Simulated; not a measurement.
How long does CCSD(T) take for TeO?

TeO has 2 atoms, and is taken here with a charge of +1 and with spin multiplicity 2. A run at the CCSD(T)/def2-QZVPP level (139 basis functions) needed 14 s, on one NVIDIA H100 GPU and 2 threads of an AMD EPYC 7R13 (Zen 3).

Neighbour distances: Te–O 1.81 Å. Single points, run with an electronic-structure code. Settings: unrestricted; core potential.

Method     Basis                       Energy (hartree)  Correlation energy (hartree)  Wall time  Hardware                                            Notes
PBE-D4     def2-TZVPP (81 functions)   −342.81612        –                             3.0 s      2 threads, AMD EPYC 7R13 (Zen 3)
r²SCAN-D4  def2-TZVPP (81 functions)   −342.95164        –                             6.5 s      2 threads, AMD EPYC 7R13 (Zen 3)
B3LYP-D4   def2-TZVPP (81 functions)   −342.97009        –                             3.9 s      2 threads, AMD EPYC 7R13 (Zen 3)
PBE0-D4    def2-TZVPP (81 functions)   −342.80687        –                             4.7 s      2 threads, AMD EPYC 7R13 (Zen 3)
ωB97M-V    def2-TZVPP (81 functions)   −342.82862        –                             11 s       2 threads, AMD EPYC 7R13 (Zen 3)
B2PLYP     def2-TZVPP (81 functions)   −342.65144        –                             7.0 s      2 threads, AMD EPYC 7R13 (Zen 3)                    5 frozen orbitals
CCSD(T)    def2-TZVPP (81 functions)   −342.17907        −0.63653                      21 s       2 threads, AMD EPYC 7R13 (Zen 3)                    5 frozen orbitals
CCSD(T)    def2-QZVPP (139 functions)  −342.34032        −0.79105                      14 s       1 × NVIDIA H100 + 2 threads, AMD EPYC 7R13 (Zen 3)  5 frozen orbitals

No ratio to PBE-D4/def2-TZVPP is drawn for the higher levels, because of different hardware or settings or searches for a lower state. ⟨S²⟩ of the unrestricted determinant reaches 1.59, against 0.75 for a pure spin state. The T1 diagnostic reaches 0.073, so coupled cluster is less dependable here than usual. A busy host probably lengthened the runs of CCSD(T)/def2-TZVPP and CCSD(T)/def2-QZVPP.

The CCSD(T)/def2-QZVPP run was launched with:
    dft run in.yaml --threads 2 --pin off --events-out ev --progress --plain --max-ram 32768MiB --backend cuda --devices 0, --max-vram 18GiB

Times are wall-clock times, each measured once on a shared host, where other jobs can slow it. Other jobs may have used the GPU too. The program was a development build of December 2026, and later builds may differ in speed. Unless noted, its times include a search for a lower state from other starts. Results belong to these settings; their convergence is not shown here.
